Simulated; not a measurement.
# ZrH2O at 9 levels of theory: results, times and hardware

ZrH2O has 4 atoms, and is taken here as neutral and with spin multiplicity 5, which need not be its ground state. A run at the BCCD/def2-SVP level (55 basis functions) took 18 s, on 1 thread of an Arm Neoverse V1. Every run below took under five minutes.

Neighbour distances: Zr–O 2.33 Å, O–H 0.94 to 0.97 Å. The geometry need not be a minimum. Single points, run with an electronic-structure code. Settings: def2-SVP (55 functions); unrestricted; core potential. Each one ran with 1 thread of an Arm Neoverse V1.

| Method | Energy (hartree) | Correlation energy (hartree) | Dipole (D) | Wall time | Notes |
| --- | --- | --- | --- | --- | --- |
| PBE | −123.18606 | – | – | 34 s |  |
| r²SCAN | −123.24822 | – | 4.98 | 2.5 min | also forces |
| HF | −122.40255 | – | – | 7.5 s |  |
| B3LYP | −123.27316 | – | – | 83 s |  |
| BHLYP | −123.13103 | – | – | 30 s |  |
| CAM-B3LYP | −123.18196 | – | – | 32 s |  |
| B2PLYP | −123.02223 | – | – | 48 s | 5 frozen orbitals |
| RPA@PBE | −122.78758 | −0.40538 | – | 29 s | 5 frozen orbitals |
| BCCD | −122.64662 | −0.24407 | – | 18 s | 5 frozen orbitals; no search from other starts |

No ratio to PBE is drawn for the higher levels, because of different settings or searches for a lower state.

The BCCD run was launched with `dft run in.yaml --threads 1 --pin off --events-out ev --progress --plain --max-ram 2393MiB`.

Each time is the wall time of a single run on a shared host, where other jobs can slow it. The times of the program are those of a development build of December 2026. Unless noted, its times include a search for a lower state from other starts. The results hold for the settings shown, and need not be converged.
